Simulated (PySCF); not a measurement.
How long does B3LYP take for C4H4Ho?

C4H4Ho has 9 atoms, and is taken here with a charge of +1 and with spin multiplicity 1. A run at the B3LYP level (109 basis functions) took 5.7 s in PySCF, on 2 threads of an Arm Neoverse V2, building on an earlier run. Every run below took under ten seconds.

Neighbour distances: Ho–C 2.36 Å, C–C 1.45 Å, C–H 1.09 Å. Single points with forces, run with PySCF 2.14.0. Settings: Ho lcecp-1-SVP with ECP56, C def2-SVP, H def2-SVP (109 functions); density fitting; 10 f electrons in the core, outside the multiplicity; started from an earlier run. Each one ran with 2 threads of an Arm Neoverse V2.

Method     Energy (hartree)  HOMO–LUMO gap (eV)  Wall time
BLYP       −191.93783        1.19                6.3 s
BP86       −192.10434        1.66                6.6 s
B3LYP      −192.05426        2.51                5.7 s
CAM-B3LYP  −191.90516        4.84                7.5 s

No ratio to BLYP is drawn for B3LYP or CAM-B3LYP, because of a start from an earlier run.

The B3LYP run was launched with:
    OMP_NUM_THREADS=2 python run.py

Each time is the wall time of a single run on a host shared with other jobs, which makes it rough. The results hold for the settings shown, and need not be converged.
